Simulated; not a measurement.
# The cost of calculations on C2H8O2SSi

C2H8O2SSi (SMILES CO[SiH](O)SC) has 14 atoms, and is taken here as neutral and with spin multiplicity 1. A run at the CCSD(T)/def2-SVP level (132 basis functions) finished in 17 s, on 4 threads of an Arm Neoverse V1. Every run below took under a minute.

Neighbour distances include: Si–S 2.15 Å, C–S 1.84 Å, Si–O 1.65 to 1.66 Å, C–O 1.41 Å. Single points, computed with an electronic-structure code. Each run used 4 threads of an Arm Neoverse V1.
- MP2 (def2-TZVPP, 320 functions; 14 frozen orbitals): 7.2 s; energy −917.95354 hartree, correlation energy −1.12514 hartree
- CCSD(T) (def2-SVP, 132 functions; 14 frozen orbitals): 17 s; energy −917.26525 hartree, correlation energy −0.96886 hartree

No ratio is drawn from the two times, since the runs differ in settings.

Another geometry was used too. Neighbour distances include: Si–S 2.15 Å, C–S 1.82 Å, Si–O 1.61 to 1.62 Å, C–O 1.40 Å. Single point, run with an electronic-structure code. Settings: def2-SVP (132 functions); no search from other starts. r²SCAN-D4 took 1.8 s on 4 threads of an Arm Neoverse V1. Result: energy −918.68979 hartree.

The CCSD(T)/def2-SVP run was launched with `dft run input.yaml --threads 4 --pin off --max-ram 7830MiB --events-out events.jsonl --progress --plain --runs-dir runs`.

Times are wall-clock times, each measured once on a host shared with other jobs, which makes it rough. The program was a development build of December 2026, and later builds may differ in speed. Unless noted, its times include a search for a lower state from other starts. Results belong to these settings; their convergence is not shown here.
